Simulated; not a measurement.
# Timings for C3H6BF3O: r²SCAN, CCSD(T) and more

C3H6BF3O (SMILES BOCCC(F)(F)F) has 14 atoms, and is taken here as neutral and with spin multiplicity 1. A run at the CCSD(T)/def2-SVP level (142 basis functions) finished in 47 s, on 4 threads of an Arm Neoverse V1. Every run below took under a minute.

Neighbour distances include: C–F 1.35 to 1.36 Å, C–O 1.42 Å, B–O 1.35 Å, C–C 1.51 to 1.53 Å. Single points, computed with an electronic-structure code. Hardware for each run: 4 threads of an Arm Neoverse V1.

| Method | Basis | Energy (hartree) | Correlation energy (hartree) | Wall time | Notes |
| --- | --- | --- | --- | --- | --- |
| MP2 | def2-TZVPP (332 functions) | −516.80316 | −1.57815 | 13 s | 8 frozen orbitals |
| CCSD(T) | def2-SVP (142 functions) | −515.91455 | −1.31171 | 47 s | 8 frozen orbitals |

No ratio is drawn from the two times, since the runs differ in settings.

Another geometry was used too. Neighbour distances include: C–F 1.34 Å, C–O 1.40 Å, B–O 1.32 Å, C–C 1.51 to 1.53 Å. Single point, computed with an electronic-structure code. Settings: def2-SVP (142 functions); no search from other starts. r²SCAN-D4 took 2.0 s on 4 threads of an Arm Neoverse V1. Result: energy −516.92905 hartree.

The CCSD(T)/def2-SVP run was launched with `dft run input.yaml --threads 4 --pin off --max-ram 7830MiB --events-out events.jsonl --progress --plain --runs-dir runs`.

Each time is the wall time of a single run on a shared host, where other jobs can slow it. The program was a development build of December 2026, and later builds may differ in speed. Unless noted, its times include a search for a lower state from other starts. Results belong to these settings; their convergence is not shown here.
